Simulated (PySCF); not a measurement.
# How long does HSE06 take for C4H4CaS?

C4H4CaS has 10 atoms, and is taken here with a charge of +2 and with spin multiplicity 1. A run at the HSE06/def2-TZVP level (221 basis functions) took 26 s in PySCF, on 1 thread of an Arm Neoverse V2. Every run below took under a minute.

Neighbour distances include: Ca–S 2.86 Å, Ca–C 2.71 Å, C–S 1.73 Å, C–C 1.38 to 1.43 Å. Single points, computed with PySCF 2.14.0 (with in-house routines). Settings: def2-TZVP (221 functions); density fitting. Each run used 1 thread of an Arm Neoverse V2.
- BLYP-D3(BJ): 22 s; energy −1230.06145 hartree, HOMO–LUMO gap 3.81 eV
- HSE06: 26 s; energy −1229.65393 hartree, HOMO–LUMO gap 5.16 eV
- PBE0-D3(BJ): 12 s; energy −1229.61389 hartree, HOMO–LUMO gap 5.95 eV

With matching settings and hardware, PBE0-D3(BJ) took about 0.56 times as long as BLYP-D3(BJ). A ratio under one can come from fewer iterations or a quieter host.

Times are wall-clock times, each measured once on a host shared with other jobs, which makes it rough. Results belong to these settings; their convergence is not shown here.
